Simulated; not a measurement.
# Timings for CuSi3HF: PBE0, CCSD(T) and more

CuSi3HF (SMILES F[Si]1=[Si]([Cu])[SiH]1) has 6 atoms, and is taken here as neutral and with spin multiplicity 2. A run at the CCSD(T)/def2-SVP level (104 basis functions) finished in 50 s, on 2 threads of an Intel Xeon Platinum 8375C (Ice Lake).

Neighbour distances: Cu–Si 2.21 Å, Si–Si 2.19 to 2.42 Å, Si–F 1.62 Å, Si–H 1.51 Å. Single points, run with an electronic-structure code. Settings: unrestricted. Each one ran with 2 threads of an Intel Xeon Platinum 8375C (Ice Lake).
- PBE0 (def2-TZVPD, 226 functions; also forces): 23 s; energy −2608.79349 hartree, dipole 3.67 D
- MP2 (def2-TZVPP, 235 functions; 21 frozen orbitals): 47 s; energy −2607.19824 hartree, correlation energy −1.42261 hartree
- CCSD(T) (def2-SVP, 104 functions; 21 frozen orbitals): 50 s; energy −2605.95943 hartree, correlation energy −0.85160 hartree

No ratio to PBE0/def2-TZVPD is drawn for MP2/def2-TZVPP or CCSD(T)/def2-SVP, since the runs differ in settings. ⟨S²⟩ of the unrestricted determinant reaches 1.06, against 0.75 for a pure spin state.

The CCSD(T)/def2-SVP run was launched with `dft run input.yaml --threads 2 --pin off --max-ram 4350MiB --events-out events.jsonl --progress --plain --runs-dir runs`.

Times are wall-clock times, each measured once on a shared host, where other jobs can slow it. The times of the program are those of a development build of December 2026. Unless noted, its times include a search for a lower state from other starts. The results hold for the settings shown, and need not be converged.
